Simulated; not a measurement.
# Timings for Al2GeH5F: HF and r²SCAN

Al2GeH5F has 9 atoms, and is taken here as neutral and with spin multiplicity 1. A run at the r²SCAN-D4/def2-SVP level (107 basis functions) finished in 2.4 s, on 2 threads of an Arm Neoverse V1.

Neighbour distances include: Al–Ge 2.54 to 2.56 Å, Al–Al 2.61 Å, Al–F 1.66 Å, Ge–H 1.65 to 1.88 Å. Single points, computed with an electronic-structure code. Each one ran with 2 threads of an Arm Neoverse V1.

| Method | Basis | Energy (hartree) | Wall time | Notes |
| --- | --- | --- | --- | --- |
| r²SCAN-D4 | def2-SVP (107 functions) | −2664.13446 | 2.4 s | no search from other starts |
| HF | STO-3G (46 functions) | −2630.64770 | 0.26 s |  |

No ratio is drawn from the two times, since the runs differ in settings.

The r²SCAN-D4/def2-SVP run was launched with `dft run input.yaml --threads 2 --pin off --max-ram 4350MiB --events-out events.jsonl --progress --plain --runs-dir runs`.

Times are wall-clock times, each measured once on a shared host, where other jobs can slow it. The times of the program are those of a development build of December 2026. Unless noted, its times include a search for a lower state from other starts. Results belong to these settings; their convergence is not shown here.
